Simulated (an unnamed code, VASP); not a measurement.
# CsPSe3 at 2 levels of theory: results, times and hardware

The system is a crystal of composition CsPSe3. A relaxation of cell and atoms at the r²SCAN+rVV10 level (5 atoms, 6×6×6 k mesh) took 9.0 min in VASP, with 1 MPI rank on an Intel Xeon.

Starting cell: 5 atoms, space group Pm-3m, edges of 5.015 Å, angles of 90°, 25.22 Å³ per atom. Relaxation of cell and atoms, computed with VASP 6.6.1. Settings: plane waves to 550 eV with PAW (Cs_sv, P, Se); a 6×6×6 k mesh; no spin polarisation. r²SCAN+rVV10 took 9.0 min with 1 MPI rank on an Intel Xeon. Result: relaxed volume 26.06 Å³/atom, no gap.

The time of r²SCAN+rVV10 includes a first relaxation with PBE, which took 63 s.

Starting cell: 10 atoms, space group P1, edges of 4.980, 5.070 and 10.261 Å, angles of 90.1°, 89.2° and 90°, 25.91 Å³ per atom. Relaxation of cell and atoms, computed with the unnamed code. Settings: plane waves to 420 eV with PAW; a 4×4×2 k mesh; no spin polarisation; PBEsol. Result: relaxed volume 31.48 Å³/atom, gap 0.67 eV.

Each step of the r²SCAN+rVV10 run was launched with `mpirun -np 1 vasp_std > vasp.out`.

Each time is the wall time of a single run on a shared host, where other jobs can slow it. The unnamed code was a development build of December 2026. Gaps are read on the k mesh, which can miss the band edges. The results hold for the settings shown, and need not be converged.
